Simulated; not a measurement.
What PBE and HSE06 cost for Al12N12

The system is a slab of composition Al12N12. A run at the HSE06 level (24 atoms, 4×4×1 k mesh) took 18 s, on one NVIDIA H100 GPU and 4 threads of an AMD EPYC 7R13 (Zen 3). Every run below took under five minutes.

Cell: 24 atoms, edges of 5.014, 5.423 and 21.827 Å, angles of 90°. Single points, computed with an electronic-structure code. Settings: plane waves to 420 eV with PAW (an earlier set); no spin polarisation. Hardware for each run: one NVIDIA H100 GPU and 4 threads of an AMD EPYC 7R13 (Zen 3).

Method  k mesh  Gap (eV)  Largest force (eV/Å)  Wall time  Notes
PBE     8×8×1   2.96      0.009                 7.7 s      also forces
HSE06   4×4×1   4.19      –                     18 s

No cost ratio is given, since the runs differ in settings.

Another structure of this composition, at the start: 24 atoms, edges of 4.970, 5.376 and 21.759 Å, angles of 90°. Relaxation of the atoms, run with an electronic-structure code. Settings: plane waves to 500 eV with PAW (an earlier set); a 5×4×1 k mesh; no spin polarisation. r²SCAN+rVV10 took 2.0 min on 4 threads of an Intel Xeon 6975P-C (Granite Rapids). Result: gap 3.52 eV.

The r²SCAN+rVV10 run was launched with:
    dft run input.yaml --threads 4 --pin off --max-ram 11264MiB --backend cpu --events-out ev --progress --plain --runs-dir out

Times are wall-clock times, each measured once on a shared host, where other jobs can slow it. Other jobs may have used the GPU too. The times of the program are those of a development build of December 2026. Gaps lie between the cell's highest filled and lowest empty level on the k mesh. The results hold for the settings shown, and need not be converged.
